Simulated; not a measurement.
# Timings for CH4F2SnTe: r²SCAN, CCSD(T) and more

CH4F2SnTe (SMILES C[TeH]=[Sn]([F])[F]) has 9 atoms, and is taken here as neutral and with spin multiplicity 1. A run at the CCSD(T)/def2-SVP level (114 basis functions) finished in 35 s, on 2 threads of an Arm Neoverse V1. Every run below took under a minute.

Neighbour distances include: Sn–Te 3.14 Å, Sn–F 1.98 to 2.00 Å, C–Te 2.16 Å, Te–H 1.67 Å. Single points, run with an electronic-structure code. Settings: core potential. Each one ran with 2 threads of an Arm Neoverse V1.
- PBE0 (def2-SVPD, 165 functions; also forces): 9.3 s; energy −722.21249 hartree, HOMO–LUMO gap 5.41 eV, dipole 3.24 D
- MP2 (def2-TZVPP, 249 functions; 11 frozen orbitals): 11 s; energy −721.09378 hartree, correlation energy −1.47629 hartree
- CCSD(T) (def2-SVP, 114 functions; 11 frozen orbitals): 35 s; energy −720.09694 hartree, correlation energy −0.80530 hartree

No ratio to PBE0/def2-SVPD is drawn for MP2/def2-TZVPP or CCSD(T)/def2-SVP, since the runs differ in settings.

Another geometry was used too. Neighbour distances include: Sn–Te 3.07 Å, Sn–F 2.09 Å, C–Te 2.15 Å, Te–H 1.64 Å. Single point, run with an electronic-structure code. Settings: def2-SVP (114 functions); no search from other starts; core potential. r²SCAN-D4 took 2.5 s on 2 threads of an Arm Neoverse V1. Result: energy −722.47364 hartree.

The CCSD(T)/def2-SVP run was launched with `dft run input.yaml --threads 2 --pin off --max-ram 4350MiB --events-out events.jsonl --progress --plain --runs-dir runs`.

Times are wall-clock times, each measured once on a shared host, where other jobs can slow it. The times of the program are those of a development build of December 2026. Unless noted, its times include a search for a lower state from other starts. The results hold for the settings shown, and need not be converged.
